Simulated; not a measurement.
# InSi2H4 at 2 levels of theory: results, times and hardware

InSi2H4 (SMILES [SiH2][In+][SiH2-]) has 7 atoms, and is taken here as neutral and with spin multiplicity 2. A run at the r²SCAN-D4/def2-SVP level (82 basis functions) finished in 1.9 s, on 1 thread of an AMD EPYC 9R45 (Zen 5).

Neighbour distances: In–Si 2.68 Å, Si–H 1.53 to 1.54 Å. Single points, run with an electronic-structure code. Settings: unrestricted. Each run used 1 thread of an AMD EPYC 9R45 (Zen 5).

| Method | Basis | Energy (hartree) | Wall time | Notes |
| --- | --- | --- | --- | --- |
| r²SCAN-D4 | def2-SVP (82 functions) | −771.25863 | 1.9 s | no search from other starts; core potential |
| HF | STO-3G (49 functions) | −6256.23696 | 1.4 s |  |

No cost ratio is given, since the runs differ in settings. ⟨S²⟩ of the unrestricted determinant reaches 0.93, against 0.75 for a pure spin state.

The r²SCAN-D4/def2-SVP run was launched with `dft run input.yaml --threads 1 --pin off --max-ram 2610MiB --events-out events.jsonl --progress --plain --runs-dir runs`.

Times are wall-clock times, each measured once on a host shared with other jobs, which makes it rough. The program was a development build of December 2026, and later builds may differ in speed. Unless noted, its times include a search for a lower state from other starts. Results belong to these settings; their convergence is not shown here.
